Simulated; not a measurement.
# What PBE and CCSD(T) cost for AsS2

AsS2 has 3 atoms, and is taken here with a charge of +1 and with spin multiplicity 5, which need not be its ground state. A run at the CCSD(T)/def2-TZVPP level (132 basis functions) took 14 s, on 4 threads of an Arm Neoverse V1, building on an earlier run.

Neighbour distances: As–S 2.20 Å. Single points, computed with an electronic-structure code. Settings: unrestricted; no search from other starts; started from an earlier run. Each one ran with 4 threads of an Arm Neoverse V1.

| Method | Basis | Energy (hartree) | Correlation energy (hartree) | Wall time | Notes |
| --- | --- | --- | --- | --- | --- |
| BLYP-D4 | def2-TZVP (122 functions) | −3031.96308 | – | 1.2 s |  |
| PBE-D4 | def2-TZVP (122 functions) | −3031.22474 | – | 1.2 s |  |
| B97M-V | def2-TZVP (122 functions) | −3031.25891 | – | 5.5 s |  |
| r²SCAN-D4 | def2-TZVP (122 functions) | −3031.82557 | – | 3.6 s |  |
| B3LYP-D4 | def2-TZVP (122 functions) | −3031.96341 | – | 2.0 s |  |
| BHLYP-D4 | def2-TZVP (122 functions) | −3031.86855 | – | 3.2 s |  |
| r²SCANh-D4 | def2-TZVP (122 functions) | −3031.81307 | – | 4.3 s |  |
| MP2 | def2-TZVP (122 functions) | −3029.43588 | −0.49032 | 2.5 s | 19 frozen orbitals |
| RPA@PBE | def2-TZVP (122 functions) | −3029.74748 | −0.87157 | 1.8 s | 19 frozen orbitals |
| CCSD(T) | def2-TZVPP (132 functions) | −3029.51820 | −0.57251 | 14 s | 19 frozen orbitals |

No ratio to PBE-D4/def2-TZVP is drawn for the higher levels, because of different settings or a start from an earlier run. The T1 diagnostic reaches 0.055, so coupled cluster is less dependable here than usual.

The CCSD(T)/def2-TZVPP run was launched with `dft run in.yaml --threads 4 --pin off --events-out ev --progress --plain --max-ram 3916MiB`.

Each time is the wall time of a single run on a host shared with other jobs, which makes it rough. The program was a development build of December 2026, and later builds may differ in speed. The results hold for the settings shown, and need not be converged.
